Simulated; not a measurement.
# CH3Si2: results and run times by method

CH3Si2 (SMILES [CH-]=[SiH][SiH]) has 6 atoms, and is taken here with a charge of −1 and with spin multiplicity 3, which need not be its ground state. A run at the r²SCAN-D4/def2-SVPD level (92 basis functions) finished in 2.1 s, on 1 thread of an Intel Xeon 6975P-C (Granite Rapids). Every run below took under ten seconds.

Neighbour distances: Si–Si 2.21 Å, Si–C 1.74 Å, Si–H 1.53 to 1.55 Å, C–H 1.10 Å. Single points, run with an electronic-structure code. Settings: unrestricted. Each run used 1 thread of an Intel Xeon 6975P-C (Granite Rapids).
- r²SCAN-D4 (def2-SVPD, 92 functions; no search from other starts): 2.1 s; energy −618.48743 hartree
- HF (STO-3G, 26 functions): 0.28 s; energy −609.98817 hartree

No cost ratio is given, since the runs differ in settings. The highest filled level lies above zero in at least one run, where the extra charge is then held only by the finite basis. ⟨S²⟩ of the unrestricted determinant reaches 2.55, against 2.00 for a pure spin state.

The r²SCAN-D4/def2-SVPD run was launched with `dft run input.yaml --threads 1 --pin off --max-ram 2610MiB --events-out events.jsonl --progress --plain --runs-dir runs`.

Each time is the wall time of a single run on a host shared with other jobs, which makes it rough. The times of the program are those of a development build of December 2026. Unless noted, its times include a search for a lower state from other starts. Results belong to these settings; their convergence is not shown here.
